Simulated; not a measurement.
# C5H6N2Si at 2 levels of theory: results, times and hardware

C5H6N2Si (SMILES N#Cn1ccc([SiH3])c1) has 14 atoms, and is taken here as neutral and with spin multiplicity 1. A run at the r²SCAN-D4/def2-SVP level (146 basis functions) finished in 6.0 s, on 2 threads of an Intel Xeon at 2.5 GHz (Skylake/Cascade Lake). Every run below took under ten seconds.

Neighbour distances include: Si–C 1.87 Å, C–N 1.15 to 1.38 Å, C–C 1.36 to 1.43 Å, Si–H 1.46 Å. Single points, run with an electronic-structure code. Each one ran with 2 threads of an Intel Xeon at 2.5 GHz (Skylake/Cascade Lake).
- r²SCAN-D4 (def2-SVP, 146 functions; no search from other starts): 6.0 s; energy −592.57156 hartree, HOMO–LUMO gap 4.74 eV
- HF (STO-3G, 50 functions): 0.94 s; energy −583.54644 hartree

No ratio is drawn from the two times, since the runs differ in settings.

The r²SCAN-D4/def2-SVP run was launched with `dft run input.yaml --threads 2 --pin off --max-ram 5220MiB --events-out events.jsonl --progress --plain --runs-dir runs`.

Each time is the wall time of a single run on a shared host, where other jobs can slow it. The program was a development build of December 2026, and later builds may differ in speed. Unless noted, its times include a search for a lower state from other starts. Results belong to these settings; their convergence is not shown here.
